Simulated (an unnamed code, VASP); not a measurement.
# How long does r²SCAN take for CrTlF4?

The system is a crystal of composition CrTlF4. A run at the r²SCAN level (6 atoms, 8×8×8 k mesh) took 2.0 min in the unnamed code, on 1 thread of an Intel Xeon 6975P-C (Granite Rapids).

Starting cell: 6 atoms, space group I4/mmm, edges of 5.768 Å, angles of 112.5°, 112.5° and 103.5°, 24.42 Å³ per atom. Relaxation of cell and atoms, computed with VASP 6.6.1. Further output: populations. Settings: plane waves to 600 eV with PAW (Cr_pv, F, Tl_d); an 8×8×8 k mesh; spin-polarised; PBE. Result: relaxed volume 25.97 Å³/atom, gap 0.36 eV, net moment 3.00 μB.

Another cell: 6 atoms, space group I4/mmm, edges of 6.142 Å, angles of 117.2°, 117.2° and 94.9°, 28.35 Å³ per atom. Single point with forces, stress and populations, run with the unnamed code. Settings: plane waves to 500 eV with PAW; an 8×8×8 k mesh; spin-polarised. r²SCAN took 2.0 min on 1 thread of an Intel Xeon 6975P-C (Granite Rapids). Result: gap 0.88 eV, pressure −1.1 GPa, largest force 0.215 eV/Å, net moment 3.00 μB.

The r²SCAN run was launched with `dft run input.yaml --threads 1 --pin off --max-ram 2560MiB --backend cpu --events-out ev --progress --plain --runs-dir out`.

Each time is the wall time of a single run on a shared host, where other jobs can slow it. The unnamed code was a development build of December 2026, and later builds may differ in speed. With spin, its times can include a search for a lower state. Gaps are read on the k mesh, which can miss the band edges. Some runs may not have reached the lowest state. Results belong to these settings; their convergence is not shown here.
